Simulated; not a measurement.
# What HF and r²SCAN cost for C4H3N3S

C4H3N3S (SMILES Cc1nsnc1C#N) has 11 atoms, and is taken here as neutral and with spin multiplicity 1. A run at the r²SCAN-D4/def2-SVP level (131 basis functions) finished in 1.9 s, on 4 threads of an Arm Neoverse V1. Every run below took under ten seconds.

Neighbour distances: N–S 1.61 to 1.62 Å, C–N 1.15 to 1.32 Å, C–C 1.41 to 1.48 Å, C–H 1.09 Å. Single points, run with an electronic-structure code. Hardware for each run: 4 threads of an Arm Neoverse V1.
- r²SCAN-D4 (def2-SVP, 131 functions; no search from other starts): 1.9 s; energy −716.07563 hartree
- HF (STO-3G, 47 functions): 0.20 s; energy −705.71577 hartree

No cost ratio is given, since the runs differ in settings.

The r²SCAN-D4/def2-SVP run was launched with `dft run input.yaml --threads 4 --pin off --max-ram 7830MiB --events-out events.jsonl --progress --plain --runs-dir runs`.

Times are wall-clock times, each measured once on a shared host, where other jobs can slow it. The times of the program are those of a development build of December 2026. Unless noted, its times include a search for a lower state from other starts. Results belong to these settings; their convergence is not shown here.
